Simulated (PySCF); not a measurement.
Timings for C2H7PSi2: KT2 and PBE0

C2H7PSi2 (SMILES C#C[SiH2]P[SiH3]) has 12 atoms, and is taken here as neutral and with spin multiplicity 1. An NMR calculation at the PBE0/pcSseg-1 level (141 basis functions) needed 13 s in PySCF, on 1 thread of an Arm Neoverse V1. Every run below took under a minute.

Neighbour distances include: Si–P 2.23 to 2.24 Å, Si–C 1.85 Å, C–C 1.20 Å, P–H 1.38 Å. NMR calculations with field gradients, run with PySCF 2.14.0 (with in-house routines). Settings: density fitting. Each run used 1 thread of an Arm Neoverse V1.

Method  Basis                      Mean C shielding (ppm)  Mean H shielding (ppm)  HOMO–LUMO gap (eV)  Wall time  Notes
KT2     def2-SVPD (168 functions)  115.0                   27.83                   4.93                17 s       continuum solvent, acetonitrile; also a triplet excitation
PBE0    pcSseg-1 (141 functions)   90.7                    28.19                   6.87                13 s

No ratio is drawn from the two times, since the runs differ in settings.

Each time is the wall time of a single run on a shared host, where other jobs can slow it. The results hold for the settings shown, and need not be converged.
